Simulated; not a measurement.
# Timings for C2H3Ca: PBE0 and CCSD(T)

C2H3Ca has 6 atoms, and is taken here as neutral and with spin multiplicity 2. A run at the CCSD(T)/def2-TZVP level (116 basis functions) needed 1.7 min, on 1 thread of an Intel Xeon at 2.5 GHz (Skylake/Cascade Lake). Every run below took under five minutes.

Neighbour distances: Ca–C 2.29 to 2.71 Å, C–C 1.34 Å, Ca–H 2.44 Å, C–H 1.10 to 1.12 Å. Single points, run with an electronic-structure code. Settings: unrestricted. Hardware for each run: 1 thread of an Intel Xeon at 2.5 GHz (Skylake/Cascade Lake).

| Method | Basis | Energy (hartree) | Correlation energy (hartree) | Dipole (D) | Wall time | Notes |
| --- | --- | --- | --- | --- | --- | --- |
| PBE0 | def2-TZVPD (137 functions) | −755.28362 | – | 1.09 | 19 s | also forces |
| CCSD(T) | def2-TZVP (116 functions) | −754.78360 | −0.57153 | – | 1.7 min | 7 frozen orbitals |

No cost ratio is given, since the runs differ in settings.

The CCSD(T)/def2-TZVP run was launched with `dft run input.yaml --threads 1 --pin off --max-ram 2610MiB --events-out events.jsonl --progress --plain --runs-dir runs`.

Times are wall-clock times, each measured once on a host shared with other jobs, which makes it rough. The times of the program are those of a development build of December 2026. Unless noted, its times include a search for a lower state from other starts. The results hold for the settings shown, and need not be converged.
